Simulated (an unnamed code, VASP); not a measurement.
# What PBE0 cost for Y2TiSiO6

The system is a crystal of composition Y2TiSiO6. A run at the PBE0 level (10 atoms, 3×3×3 k mesh) needed 34 s in the unnamed code, on 2 threads of an Intel Xeon 6975P-C (Granite Rapids).

Cell: 10 atoms, space group Fm-3m, edges of 5.273 Å, angles of 60°, 10.37 Å³ per atom. Single point with forces, stress, DOS, Bader charges, populations and fields on a grid, run with the unnamed code. Settings: plane waves to 420 eV with PAW; a 3×3×3 k mesh; no spin polarisation. PBE0 took 34 s on 2 threads of an Intel Xeon 6975P-C (Granite Rapids). Result: gap 0.87 eV, pressure −1.7 GPa, largest force 0.677 eV/Å.

The forces show that the atoms are well away from equilibrium.

The cell is the same as above. Single point with forces, stress and fields on a grid, computed with VASP 6.6.1. Settings: plane waves to 600 eV with PAW (O, Si, Ti_sv, Y_sv); an 8×8×8 k mesh; no spin polarisation. PBE result: no gap, pressure 5.8 GPa, largest force 0.595 eV/Å.

The forces show that the atoms are well away from equilibrium.

The PBE0 run was launched with `dft run input.yaml --threads 2 --pin off --max-ram 5120MiB --backend cpu --events-out ev --progress --plain --runs-dir out`.

Each time is the wall time of a single run on a host shared with other jobs, which makes it rough. The unnamed code was a development build of December 2026, and later builds may differ in speed. Gaps are read on the k mesh, which can miss the band edges. Results belong to these settings; their convergence is not shown here.
